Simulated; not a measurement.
Cu2Se: results and run times by method

The system is a crystal of composition Cu2Se. A run at the HSE06 level (3 atoms, 6×6×6 k mesh) needed 1.7 min, on 2 threads of an Arm Neoverse V1. Every run below took under five minutes.

Cell: 3 atoms, space group Fm-3m, edges of 4.084 Å, angles of 60°, 16.05 Å³ per atom. Single points with forces and stress, run with an electronic-structure code. Settings: a 6×6×6 k mesh; no spin polarisation. Each one ran with 2 threads of an Arm Neoverse V1.

Method  Basis        Gap (eV)  Pressure (GPa)  Wall time  Notes
PBE     PAW, 420 eV  none      2.7             0.83 s
r²SCAN  PAW, 500 eV  none      0.1             2.3 s
HSE06   PAW, 420 eV  none      2.5             1.7 min    also bands on a path
PBE0    PAW, 420 eV  0.59      2.3             44 s

No ratio to PBE is drawn for r²SCAN, HSE06 or PBE0, because of different settings or a very short run. PBE0 gives a gap of 0.59 eV where PBE gives none.

The starting cell is the same as above. Relaxation of cell and atoms, run with an electronic-structure code. Settings: plane waves to 420 eV with PAW; a 6×6×6 k mesh; no spin polarisation. HSE06 took 2.6 min on 2 threads of an Arm Neoverse V1. Result: relaxed volume 16.53 Å³/atom, no gap.

Starting cell: 3 atoms, space group Fm-3m, edges of 4.126 Å, angles of 60°, 16.55 Å³ per atom. Relaxations of cell and atoms, run with an electronic-structure code. Settings: an 8×8×8 k mesh; no spin polarisation. Each one ran with 2 threads of an Arm Neoverse V1.

Method  Basis        Relaxed volume (Å³/atom)  Gap (eV)  Wall time
LDA     PAW, 420 eV  15.05                     none      6.1 s
r²SCAN  PAW, 500 eV  16.05                     none      12 s

No ratio is drawn from the two times, since the runs differ in settings.

The HSE06 (single point) run was launched with:
    dft run input.yaml --threads 2 --pin off --max-ram 2211MiB --backend cpu --events-out ev --progress --plain --runs-dir out

Times are wall-clock times, each measured once on a host shared with other jobs, which makes it rough. The program was a development build of December 2026, and later builds may differ in speed. Gaps are read on the k mesh, which can miss the band edges. Results belong to these settings; their convergence is not shown here.
